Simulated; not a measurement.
# Rb2ZrF6 at 4 levels of theory: results, times and hardware

The system is a crystal of composition Rb2ZrF6. A run at the HSE06 level (9 atoms, 6×6×4 k mesh) finished in 69 s, on one NVIDIA H100 GPU and 2 threads of an AMD EPYC 7R13 (Zen 3). Every run below took under five minutes.

Cell: 9 atoms, space group P-3m1, edges of 6.121, 6.121 and 4.768 Å, angles of 90°, 90° and 120°, 17.19 Å³ per atom. Single points with forces and stress, run with an electronic-structure code. Settings: no spin polarisation.
- PBE (plane waves to 420 eV with PAW; 6×6×6 mesh; also bands on a path and fields on a grid): 9.6 s on 2 threads of an AMD EPYC 7R13 (Zen 3); gap 6.98 eV, pressure 2.7 GPa, largest force 0.146 eV/Å
- r²SCAN (plane waves to 500 eV with PAW; 6×6×4 mesh): 9.2 s on 2 threads of an Arm Neoverse V2; gap 7.63 eV, pressure 0.0 GPa, largest force 0.003 eV/Å
- HSE06 (plane waves to 420 eV with PAW; 6×6×4 mesh; also bands on a path): 69 s on one NVIDIA H100 GPU and 2 threads of an AMD EPYC 7R13 (Zen 3); gap 9.14 eV, pressure 0.5 GPa, largest force 0.225 eV/Å
- PBE0 (plane waves to 420 eV with PAW; 6×6×4 mesh; also bands on a path and fields on a grid): 2.9 min on one NVIDIA H100 GPU and 2 threads of an AMD EPYC 7R13 (Zen 3); gap 9.94 eV, pressure 0.5 GPa, largest force 0.220 eV/Å

No ratio to PBE is drawn for r²SCAN, HSE06 or PBE0, since the runs differ in hardware and settings.

Starting cell: 9 atoms, space group P-3m1, edges of 6.131, 6.131 and 4.755 Å, angles of 90°, 90° and 120°, 17.20 Å³ per atom. Relaxation of cell and atoms, run with an electronic-structure code. Settings: plane waves to 500 eV with PAW; a 6×6×6 k mesh; no spin polarisation. r²SCAN took 2.1 min on 1 thread of an Arm Neoverse V1. Result: relaxed volume 17.22 Å³/atom, gap 7.61 eV.

The r²SCAN (relaxation) run was launched with `dft run input.yaml --threads 1 --pin off --max-ram 2560MiB --backend cpu --events-out ev --progress --plain --runs-dir out`.

Times are wall-clock times, each measured once on a shared host, where other jobs can slow it. Other jobs may have used the GPU too. The program was a development build of December 2026, and later builds may differ in speed. Gaps are read on the k mesh, which can miss the band edges. Results belong to these settings; their convergence is not shown here.
